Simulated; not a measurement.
# How long does r²SCAN take for BeAlSiH3?

BeAlSiH3 has 6 atoms, and is taken here as neutral and with spin multiplicity 1. A run at the r²SCAN-D4/def2-SVP level (60 basis functions) needed 1.2 s, on 2 threads of an Arm Neoverse V1. Every run below took under ten seconds.

Neighbour distances: Al–Si 2.40 Å, Be–Si 2.22 Å, Si–H 1.58 Å, Be–H 1.29 to 1.36 Å. Single points, computed with an electronic-structure code. Hardware for each run: 2 threads of an Arm Neoverse V1.

| Method | Basis | Energy (hartree) | Wall time | Notes |
| --- | --- | --- | --- | --- |
| r²SCAN-D4 | def2-SVP (60 functions) | −548.07659 | 1.2 s | no search from other starts |
| HF | STO-3G (26 functions) | −540.65053 | 0.10 s |  |

No cost ratio is given, since the runs differ in settings.

The r²SCAN-D4/def2-SVP run was launched with `dft run input.yaml --threads 2 --pin off --max-ram 4350MiB --events-out events.jsonl --progress --plain --runs-dir runs`.

Each time is the wall time of a single run on a shared host, where other jobs can slow it. The times of the program are those of a development build of December 2026. Unless noted, its times include a search for a lower state from other starts. The results hold for the settings shown, and need not be converged.
